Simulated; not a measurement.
# CKLiO2 at 2 levels of theory: results, times and hardware

CKLiO2 has 5 atoms, and is taken here as neutral and with spin multiplicity 1. A run at the r²SCAN-D4/def2-SVP level (75 basis functions) needed 2.8 s, on 1 thread of an Arm Neoverse V1.

Neighbour distances include: K–O 2.45 Å, K–C 2.48 Å, K–Li 3.07 Å, C–O 1.27 Å. Single points, computed with an electronic-structure code. Hardware for each run: 1 thread of an Arm Neoverse V1.

| Method | Basis | Energy (hartree) | Wall time | Notes |
| --- | --- | --- | --- | --- |
| r²SCAN-D4 | def2-SVP (75 functions) | −795.67335 | 2.8 s | no search from other starts |
| HF | STO-3G (33 functions) | −785.54417 | 0.22 s |  |

No cost ratio is given, since the runs differ in settings.

The r²SCAN-D4/def2-SVP run was launched with `dft run input.yaml --threads 1 --pin off --max-ram 2610MiB --events-out events.jsonl --progress --plain --runs-dir runs`.

Each time is the wall time of a single run on a host shared with other jobs, which makes it rough. The times of the program are those of a development build of December 2026. Unless noted, its times include a search for a lower state from other starts. Results belong to these settings; their convergence is not shown here.
